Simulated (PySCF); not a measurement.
# Timings for C7H9O2: KT2, PBE0 and more

C7H9O2 (SMILES CC(C)c1coc([O-])c1) has 18 atoms, and is taken here with a charge of −1 and with spin multiplicity 1. An NMR calculation at the PBE0/pcSseg-1 level (198 basis functions) finished in 34 s in PySCF, on 1 thread of an Arm Neoverse V1. Every run below took under a minute.

Neighbour distances: C–O 1.24 to 1.40 Å, C–C 1.36 to 1.53 Å, C–H 1.07 to 1.10 Å. NMR calculations with field gradients and a triplet excitation, computed with PySCF 2.14.0 (with in-house routines). Settings: density fitting. Each run used 1 thread of an Arm Neoverse V1.
- KT2 (STO-3G, 54 functions; also fields on a grid): 27 s; mean C shielding 170.1 ppm, mean H shielding 31.92 ppm, HOMO–LUMO gap 3.94 eV
- KT3 (6-31G, 99 functions; continuum solvent, chloroform): 16 s; mean C shielding 124.3 ppm, mean H shielding 30.93 ppm, HOMO–LUMO gap 4.07 eV
- PBE0 (pcSseg-1, 198 functions): 34 s; mean C shielding 103.9 ppm, mean H shielding 29.66 ppm, HOMO–LUMO gap 4.34 eV

No ratio to KT2/STO-3G is drawn for PBE0/pcSseg-1, since the runs differ in settings.

Times are wall-clock times, each measured once on a host shared with other jobs, which makes it rough. The results hold for the settings shown, and need not be converged.
